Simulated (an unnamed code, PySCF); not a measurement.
How long does CCSD(T) take for C3H8O2Si?

C3H8O2Si (SMILES CCC(=O)O[SiH3]) has 14 atoms, and is taken here as neutral and with spin multiplicity 1. A run at the CCSD(T)/def2-SVP level (128 basis functions) needed 21 s in the unnamed code, on 2 threads of an Intel Xeon at 2.7 GHz.

Neighbour distances include: Si–O 1.72 Å, C–O 1.21 to 1.34 Å, C–C 1.50 to 1.51 Å, Si–H 1.49 Å. Single points, run with the unnamed code. Hardware for each run: 2 threads of an Intel Xeon at 2.7 GHz.

Method   Basis                       Energy (hartree)  Correlation energy (hartree)  Wall time  Notes
MP2      def2-TZVPP (309 functions)  −558.19493        −1.09065                      13 s       10 frozen orbitals
CCSD(T)  def2-SVP (128 functions)    −557.64514        −0.95985                      21 s       10 frozen orbitals

No ratio is drawn from the two times, since the runs differ in settings.

Neighbour distances include: Si–O 1.72 Å, C–O 1.21 to 1.34 Å, C–C 1.50 to 1.51 Å, Si–H 1.49 Å. NMR calculation, run with PySCF 2.14.0 (with in-house routines). Settings: 6-311+G(2d,p) (218 functions); density fitting; PBE0. Result: mean C shielding 113.7 ppm, mean H shielding 28.64 ppm, HOMO–LUMO gap 8.08 eV.

Another geometry was used too. Neighbour distances include: Si–O 1.66 Å, C–O 1.20 to 1.33 Å, C–C 1.51 to 1.53 Å, Si–H 1.46 Å. Single point, run with the unnamed code. Settings: def2-SVP (128 functions); no search from other starts. r²SCAN-D4 took 2.1 s on 2 threads of an Intel Xeon at 2.7 GHz. Result: energy −558.65126 hartree.

The CCSD(T)/def2-SVP run was launched with:
    dft run input.yaml --threads 2 --pin off --max-ram 4350MiB --events-out events.jsonl --progress --plain --runs-dir runs

Times are wall-clock times, each measured once on a shared host, where other jobs can slow it. The times of the unnamed code are those of a development build of December 2026. Unless noted, its times include a search for a lower state from other starts. The results hold for the settings shown, and need not be converged.
